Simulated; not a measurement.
# What PBE and PBE0 cost for C8H24Sn3

C8H24Sn3 has 35 atoms, and is taken here with a charge of +1 and with spin multiplicity 2. A run at the PBE0-D4/def2-SVP level (310 basis functions) took 35 s, on 4 threads of an Arm Neoverse V2. Every run below took under a minute.

Neighbour distances: Sn–Sn 2.79 Å, Sn–C 2.17 to 2.18 Å, C–H 1.10 Å. Single points, computed with an electronic-structure code. Settings: def2-SVP (310 functions); unrestricted; no search from other starts; core potential. Each run used 4 threads of an Arm Neoverse V2.
- PBE-D4 (started from an earlier run): 17 s; energy −961.25480 hartree
- PBE0-D4: 35 s; energy −961.35622 hartree

No cost ratio is given, since the runs differ in settings.

The PBE0-D4 run was launched with `dft run in.yaml --threads 4 --pin off --events-out ev --progress --plain --max-ram 6963MiB`.

Times are wall-clock times, each measured once on a shared host, where other jobs can slow it. The program was a development build of December 2026, and later builds may differ in speed. Results belong to these settings; their convergence is not shown here.
